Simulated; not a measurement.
# How long does HSE06 take for Ga32As31?

The system is a supercell of composition Ga32As31 with a charge of +3 per cell. A run at the HSE06 level (63 atoms, 1×1×1 shifted k mesh) needed 63 s, on one NVIDIA GB300 GPU and 8 threads of an Arm Neoverse V2. Every run below took under five minutes.

Cell: 63 atoms, edges of 11.320 Å, angles of 90°, 23.02 Å³ per atom. Single point with forces, populations and analysis of states, run with an electronic-structure code. Settings: plane waves to 420 eV with PAW; a 1×1×1 shifted k mesh; no spin polarisation; symmetry off. HSE06 took 63 s on one NVIDIA GB300 GPU and 8 threads of an Arm Neoverse V2. Result: largest force 0.072 eV/Å.

At one k point in this cell, the results of HSE06 may be off.

Starting cell: 63 atoms, edges of 11.320 Å, angles of 90°, 23.02 Å³ per atom. Its atoms' positions may differ from those above. Relaxation of the atoms, run with an electronic-structure code. Further output: populations. Settings: plane waves to 420 eV with PAW; a 1×1×1 shifted k mesh; no spin polarisation; symmetry off. PBEsol took 18 s on one NVIDIA H100 GPU and 4 threads of an AMD EPYC 7R13 (Zen 3). Result: gap 0.08 eV.

The HSE06 run was launched with `dft run in.yaml --threads 8 --pin off --max-ram 118750MiB --runs-dir r --events-out ev --progress --plain --backend cuda --devices 0,`.

Times are wall-clock times, each measured once on a shared host, where other jobs can slow it. Other jobs may have used the GPU too. The program was a development build of December 2026, and later builds may differ in speed. Gaps lie between the cell's highest filled and lowest empty level on the k mesh. The results hold for the settings shown, and need not be converged.
